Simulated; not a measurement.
# How long does PBE0 take for C12H22N2O4V?

C12H22N2O4V has 41 atoms, and is taken here with a charge of −1 and with spin multiplicity 3, which need not be its ground state. A run at the PBE0-D4/def2-TZVP level (735 basis functions) took 43 s, on one NVIDIA H100 GPU and 2 threads of an AMD EPYC 7R13 (Zen 3).

Neighbour distances include: V–O 1.98 to 2.00 Å, V–N 2.21 Å, C–O 1.29 Å, C–N 1.47 Å. Single points, run with an electronic-structure code. Settings: def2-TZVP (735 functions); unrestricted; no search from other starts; density fitting. Each one ran with one NVIDIA H100 GPU and 2 threads of an AMD EPYC 7R13 (Zen 3).

| Method | Energy (hartree) | Wall time | Notes |
| --- | --- | --- | --- |
| PBE-D4 | −1824.21869 | 18 s | started from an earlier run |
| r²SCAN-D4 | −1824.97383 | 32 s | started from an earlier run |
| PBE0-D4 | −1824.25872 | 43 s |  |

No ratio to PBE-D4 is drawn for r²SCAN-D4 or PBE0-D4, because of different settings or a start from an earlier run. The highest filled level lies above zero in at least one run, where the extra charge is then held only by the finite basis. ⟨S²⟩ of the unrestricted determinant reaches 2.79, against 2.00 for a pure spin state.

The PBE0-D4 run was launched with `dft run in.yaml --threads 2 --pin off --events-out ev --progress --plain --max-ram 32768MiB --backend cuda --devices 0, --max-vram 18GiB`.

Each time is the wall time of a single run on a shared host, where other jobs can slow it. Other jobs may have used the GPU too. The program was a development build of December 2026, and later builds may differ in speed. The results hold for the settings shown, and need not be converged.
